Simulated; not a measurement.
# Timings for CH2AlISi: r²SCAN, CCSD(T) and more

CH2AlISi (SMILES [I][Al]1[CH2][Si]1) has 6 atoms, and is taken here as neutral and with spin multiplicity 1. A run at the CCSD(T)/def2-SVP level (86 basis functions) needed 6.9 s, on 1 thread of an Arm Neoverse V1. Every run below took under a minute.

Neighbour distances include: Al–I 2.49 Å, Al–Si 2.32 Å, Si–C 1.83 Å, Al–C 2.11 Å. Single points, run with an electronic-structure code. Settings: core potential. Each one ran with 1 thread of an Arm Neoverse V1.

| Method | Basis | Energy (hartree) | Correlation energy (hartree) | HOMO–LUMO gap (eV) | Dipole (D) | Wall time | Notes |
| --- | --- | --- | --- | --- | --- | --- | --- |
| PBE0 | def2-TZVPD (200 functions) | −868.68706 | – | 4.57 | 0.39 | 15 s | also forces |
| MP2 | def2-TZVPP (193 functions) | −867.38846 | −0.84404 | – | – | 11 s | 15 frozen orbitals |
| CCSD(T) | def2-SVP (86 functions) | −866.76049 | −0.45617 | – | – | 6.9 s | 15 frozen orbitals |

No ratio to PBE0/def2-TZVPD is drawn for MP2/def2-TZVPP or CCSD(T)/def2-SVP, since the runs differ in settings.

Another geometry was used too. Neighbour distances include: Al–I 2.57 Å, Al–Si 2.38 Å, Si–C 2.02 Å, Al–C 2.02 Å. Single point, computed with an electronic-structure code. Settings: def2-SVP (86 functions); no search from other starts; core potential. r²SCAN-D4 took 3.3 s on 1 thread of an Arm Neoverse V1. Result: energy −868.72504 hartree.

The CCSD(T)/def2-SVP run was launched with `dft run input.yaml --threads 1 --pin off --max-ram 2610MiB --events-out events.jsonl --progress --plain --runs-dir runs`.

Times are wall-clock times, each measured once on a host shared with other jobs, which makes it rough. The program was a development build of December 2026, and later builds may differ in speed. Unless noted, its times include a search for a lower state from other starts. The results hold for the settings shown, and need not be converged.
